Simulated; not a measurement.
# WH2 at 11 levels of theory: results, times and hardware

WH2 has 3 atoms, and is taken here as neutral and with spin multiplicity 3, which need not be its ground state. A run at the CCSDTQ/def2-SVP level (42 basis functions) finished in 1.9 min, on one NVIDIA H100 GPU and 2 threads of an AMD EPYC 7R13 (Zen 3). Every run below took under five minutes.

Neighbour distances: W–H 1.69 Å. Single points, computed with an electronic-structure code. Settings: def2-SVP (42 functions); core potential.

| Method | Energy (hartree) | Correlation energy (hartree) | Wall time | Hardware | Notes |
| --- | --- | --- | --- | --- | --- |
| PBE | −68.14160 | – | 12 s | 1 thread, AMD EPYC 7R13 (Zen 3) | unrestricted |
| r²SCAN | −68.14848 | – | 17 s | 1 thread, AMD EPYC 7R13 (Zen 3) | unrestricted |
| HF | −67.42304 | – | 1.8 s | 1 thread, AMD EPYC 7R13 (Zen 3) | unrestricted |
| B3LYP | −68.14139 | – | 7.0 s | 1 thread, AMD EPYC 7R13 (Zen 3) | unrestricted |
| PBE0 | −68.09696 | – | 6.5 s | 1 thread, AMD EPYC 7R13 (Zen 3) | unrestricted |
| ωB97M-V | −67.99941 | – | 70 s | 1 thread, AMD EPYC 7R13 (Zen 3) | unrestricted |
| B2PLYP | −67.89351 | – | 11 s | 1 thread, AMD EPYC 7R13 (Zen 3) | 4 frozen orbitals; unrestricted |
| RPA@PBE | −67.65343 | −0.25441 | 16 s | 1 thread, AMD EPYC 7R13 (Zen 3) | 4 frozen orbitals; unrestricted |
| CCSD(T) | −67.55408 | −0.16542 | 19 s | 1 thread, AMD EPYC 7R13 (Zen 3) | 4 frozen orbitals; restricted open-shell |
| CCSDT(Q) | −67.55741 | −0.16876 | 44 s | 1 thread, AMD EPYC 7R13 (Zen 3) | 4 frozen orbitals; restricted open-shell |
| CCSDTQ | −67.55741 | −0.16875 | 1.9 min | 1 × NVIDIA H100 + 2 threads, AMD EPYC 7R13 (Zen 3) | 4 frozen orbitals; restricted open-shell |

No ratio to PBE is drawn for the higher levels, because of different hardware or settings or searches for a lower state. ⟨S²⟩ of the unrestricted determinant reaches 2.98, against 2.00 for a pure spin state. CCSDTQ lies 3.33 millihartree below CCSD(T). The T1 diagnostic reaches 0.046, so coupled cluster is less dependable here than usual.

The CCSDTQ run was launched with `dft run in.yaml --threads 2 --pin off --events-out ev --progress --plain --max-ram 24576MiB --backend cuda --devices 0, --max-vram 18GiB`.

Each time is the wall time of a single run on a shared host, where other jobs can slow it. Other jobs may have used the GPU too. The program was a development build of December 2026, and later builds may differ in speed. Unless noted, its times include a search for a lower state from other starts. Results belong to these settings; their convergence is not shown here.
